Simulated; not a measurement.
# CH2GeNSb at 2 levels of theory: results, times and hardware

CH2GeNSb has 6 atoms, and is taken here as neutral and with spin multiplicity 1. A run at the r²SCAN-D4/def2-SVP level (96 basis functions) needed 5.1 s, on 1 thread of an Intel Xeon Platinum 8488C (Sapphire Rapids). Every run below took under ten seconds.

Neighbour distances include: Ge–Sb 2.67 Å, C–Sb 2.67 Å, Ge–N 1.77 Å, Ge–C 2.27 Å. Single points, computed with an electronic-structure code. Each run used 1 thread of an Intel Xeon Platinum 8488C (Sapphire Rapids).

| Method | Basis | Energy (hartree) | Wall time | Notes |
| --- | --- | --- | --- | --- |
| r²SCAN-D4 | def2-SVP (96 functions) | −2410.91967 | 5.1 s | no search from other starts; core potential |
| HF | STO-3G (57 functions) | −8395.26056 | 2.3 s |  |

No ratio is drawn from the two times, since the runs differ in settings.

The r²SCAN-D4/def2-SVP run was launched with `dft run input.yaml --threads 1 --pin off --max-ram 2610MiB --events-out events.jsonl --progress --plain --runs-dir runs`.

Each time is the wall time of a single run on a shared host, where other jobs can slow it. The program was a development build of December 2026, and later builds may differ in speed. Unless noted, its times include a search for a lower state from other starts. Results belong to these settings; their convergence is not shown here.
